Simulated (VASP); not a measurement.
# What RPBE and r²SCAN cost for ScCo3Tl2

The system is a crystal of composition ScCo3Tl2. A relaxation of cell and atoms at the r²SCAN level (6 atoms, 4×4×5 k mesh) took 51 min in VASP, with 1 MPI rank on an Intel Xeon.

Starting cell: 6 atoms, space group P6/mmm, edges of 5.887, 5.887 and 3.585 Å, angles of 90°, 90° and 120°, 17.93 Å³ per atom. Relaxations of cell and atoms, run with VASP 6.6.1. Settings: plane waves to 600 eV with PAW (Co, Sc_sv, Tl_d); a 4×4×5 k mesh; no spin polarisation. Hardware for each run: 1 MPI rank on an Intel Xeon.
- RPBE+U (U = 3 eV on Sc): 17 min; relaxed volume 18.16 Å³/atom, no gap
- r²SCAN: 51 min; relaxed volume 16.97 Å³/atom, no gap

No cost ratio is given, since the runs differ in settings. The cell relaxes to 16.97 Å³ per atom with r²SCAN, against 18.16 with RPBE+U. The time of r²SCAN includes a first step with PBE, which took 2.7 min.

Each step of the r²SCAN run was launched with `mpirun -np 1 vasp_std > vasp.out`.

Times are wall-clock times, each measured once on a shared host, where other jobs can slow it. Results belong to these settings; their convergence is not shown here.
